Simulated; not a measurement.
Timings for C4H8GaNO: MP2 and CCSD(T)

C4H8GaNO (SMILES CC(=O)CC#[N+][GaH3-]) has 15 atoms, and is taken here as neutral and with spin multiplicity 1. A run at the CCSD(T)/def2-SVP level (156 basis functions) needed 86 s, on 4 threads of an Arm Neoverse N1.

Neighbour distances include: Ga–N 2.17 Å, C–O 1.20 Å, C–N 1.15 Å, C–C 1.45 to 1.56 Å. Single points, run with an electronic-structure code. Each run used 4 threads of an Arm Neoverse N1.

Method   Basis                       Energy (hartree)  Correlation energy (hartree)  Wall time  Notes
MP2      def2-TZVPP (346 functions)  −2210.09039       −1.31354                      17 s       15 frozen orbitals
CCSD(T)  def2-SVP (156 functions)    −2209.38399       −1.18477                      86 s       15 frozen orbitals

No ratio is drawn from the two times, since the runs differ in settings.

The CCSD(T)/def2-SVP run was launched with:
    dft run input.yaml --threads 4 --pin off --max-ram 7830MiB --events-out events.jsonl --progress --plain --runs-dir runs

Each time is the wall time of a single run on a shared host, where other jobs can slow it. The program was a development build of December 2026, and later builds may differ in speed. Unless noted, its times include a search for a lower state from other starts. The results hold for the settings shown, and need not be converged.
